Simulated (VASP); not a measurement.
# How long does r²SCAN take for TlBiTeSe?

The system is a crystal of composition TlBiTeSe. A run at the r²SCAN-D4 level (4 atoms, 2×2×2 k mesh) finished in 78 s in VASP, with 1 MPI rank on an AMD EPYC 7R13 (Zen 3). Every run below took under five minutes.

Cell: 4 atoms, space group P4/mmm, edges of 4.516, 4.516 and 6.210 Å, angles of 90°, 31.66 Å³ per atom. Single points with forces and stress, computed with VASP 6.6.1. Settings: no spin polarisation.
- PBE (plane waves to 500 eV with PAW (Bi_d_GW, Se_GW, Te_GW, Tl_d_GW); 3×3×3 mesh): 35 s with 1 MPI rank on an Intel Xeon Platinum 8375C (Ice Lake); gap 0.18 eV, pressure 1.0 GPa
- r²SCAN-D4 (plane waves to 550 eV with PAW (Bi_d, Se, Te, Tl_d); 2×2×2 mesh; also fields on a grid): 78 s with 1 MPI rank on an AMD EPYC 7R13 (Zen 3); no gap, pressure −0.5 GPa

No ratio is drawn from the two times, since the runs differ in hardware and settings. The time of r²SCAN-D4 includes a first step with PBE, which took 18 s. A busy host probably lengthened the run of r²SCAN-D4.

Each step of the r²SCAN-D4 run was launched with `mpirun -np 1 vasp_std > vasp.out`.

Times are wall-clock times, each measured once on a host shared with other jobs, which makes it rough. Gaps are read on the k mesh, which can miss the band edges. The 2×2×2 mesh is coarse, and a denser one would cost more. The results hold for the settings shown, and need not be converged.
